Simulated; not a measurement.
C3H5N at 11 levels of theory: results, times and hardware

C3H5N (SMILES NC1=CC1) has 9 atoms, and is taken here as neutral and with spin multiplicity 1. A run at the CCSD(T)/def2-TZVPP level (194 basis functions) needed 54 s, on 2 threads of an Arm Neoverse V2. Every run below took under a minute.

Neighbour distances: C–N 1.35 Å, C–C 1.30 to 1.51 Å, N–H 1.01 Å, C–H 1.07 to 1.09 Å. Single points, computed with an electronic-structure code. Each one ran with 2 threads of an Arm Neoverse V2.

Method      Basis                       Energy (hartree)  Correlation energy (hartree)  HOMO–LUMO gap (eV)  Dipole (D)  Wall time  Notes
LDA         def2-TZVPP (194 functions)  −170.51638        –                             4.88                –           1.0 s
BLYP-D4     def2-TZVPP (194 functions)  −171.99368        –                             4.67                –           1.7 s
B97M-V      def2-TZVPP (194 functions)  −172.04793        –                             5.32                –           7.0 s
r²SCAN-D4   def2-TZVPP (194 functions)  −171.95101        –                             5.52                2.13        3.7 s      also forces
HSE06-D4    def2-TZVPP (194 functions)  −171.84239        –                             6.08                –           2.5 s
PBE0-D4     def2-TZVPP (194 functions)  −171.85259        –                             6.85                –           2.3 s
r²SCAN0-D4  def2-TZVPP (194 functions)  −171.93113        –                             7.44                –           3.9 s
B2PLYP      def2-TZVPP (194 functions)  −171.90032        –                             –                   –           4.0 s      4 frozen orbitals
MP2         def2-QZVPP (378 functions)  −171.67925        −0.73989                      –                   –           17 s       4 frozen orbitals
RPA@PBE     def2-TZVPP (194 functions)  −172.00903        −1.11362                      –                   –           4.1 s      4 frozen orbitals
CCSD(T)     def2-TZVPP (194 functions)  −171.68172        −0.75017                      –                   –           54 s       4 frozen orbitals

At the same numerical settings on the same kind of machine, B2PLYP/def2-TZVPP took about 4.0 times as long as LDA/def2-TZVPP, RPA@PBE/def2-TZVPP about 4.1 times and CCSD(T)/def2-TZVPP about 54 times. No ratio to LDA/def2-TZVPP is drawn for r²SCAN-D4/def2-TZVPP or MP2/def2-QZVPP, since the runs differ in settings.

The CCSD(T)/def2-TZVPP run was launched with:
    dft run in.yaml --threads 2 --pin off --events-out ev --progress --plain --max-ram 4352MiB

Times are wall-clock times, each measured once on a shared host, where other jobs can slow it. The times of the program are those of a development build of December 2026. Unless noted, its times include a search for a lower state from other starts. The results hold for the settings shown, and need not be converged.
